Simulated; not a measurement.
# Ti4Ru at 2 levels of theory: results, times and hardware

The system is a crystal of composition Ti4Ru. A relaxation of cell and atoms at the r²SCAN level (5 atoms, 10×10×10 k mesh) finished in 3.9 min, on 2 threads of an Intel Xeon Platinum 8259CL (Cascade Lake). Every run below took under ten minutes.

Starting cell: 5 atoms, space group Fmmm, edges of 11.306, 11.163 and 2.838 Å, angles of 85.6°, 79.9° and 14.5°, 16.33 Å³ per atom. Relaxations of cell and atoms, run with an electronic-structure code. Settings: no spin polarisation.
- PBE (plane waves to 420 eV with PAW; 14×14×14 mesh): 8.2 min on 1 thread of an Intel Xeon at 2.7 GHz; relaxed volume 16.38 Å³/atom, no gap
- r²SCAN (plane waves to 500 eV with PAW; 10×10×10 mesh): 3.9 min on 2 threads of an Intel Xeon Platinum 8259CL (Cascade Lake); relaxed volume 16.26 Å³/atom, no gap

No ratio is drawn from the two times, since the runs differ in hardware and settings.

The r²SCAN run was launched with `dft run input.yaml --threads 2 --pin off --max-ram 5632MiB --backend cpu --events-out ev --progress --plain --runs-dir out`.

Each time is the wall time of a single run on a shared host, where other jobs can slow it. The times of the program are those of a development build of December 2026. The results hold for the settings shown, and need not be converged.
